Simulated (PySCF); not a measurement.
# The cost of calculations on C7H7NO

C7H7NO (SMILES C=C=C=C(C=C)C(N)=O) has 16 atoms, and is taken here as neutral and with spin multiplicity 1. A TDDFT calculation at the PBE0/def2-SVPD level (239 basis functions) took 38 s in PySCF, on 1 thread of an Intel Xeon 6975P-C (Granite Rapids). Every run below took under a minute.

Neighbour distances include: C–O 1.21 Å, C–N 1.35 Å, C–C 1.25 to 1.50 Å, N–H 1.00 to 1.01 Å. TDDFT calculations with polarisability, run with PySCF 2.14.0 (with in-house routines). Settings: density fitting. Each run used 1 thread of an Intel Xeon 6975P-C (Granite Rapids).
- OPBE (6-31G, 95 functions; 1 singlet and 2 triplets): 16 s; lowest singlet excitation 2.69 eV, HOMO–LUMO gap 2.53 eV
- PBE0 (def2-SVPD, 239 functions; 6 singlets and 2 triplets; also fields on a grid): 38 s; lowest singlet excitation 3.35 eV, HOMO–LUMO gap 4.01 eV
- ωB97X-D (3-21G, 95 functions; 1 singlet): 7.0 s; lowest singlet excitation 3.69 eV, HOMO–LUMO gap 7.45 eV

No ratio to OPBE/6-31G is drawn for PBE0/def2-SVPD or ωB97X-D/3-21G, since the runs differ in settings.

Each time is the wall time of a single run on a host shared with other jobs, which makes it rough. Results belong to these settings; their convergence is not shown here.
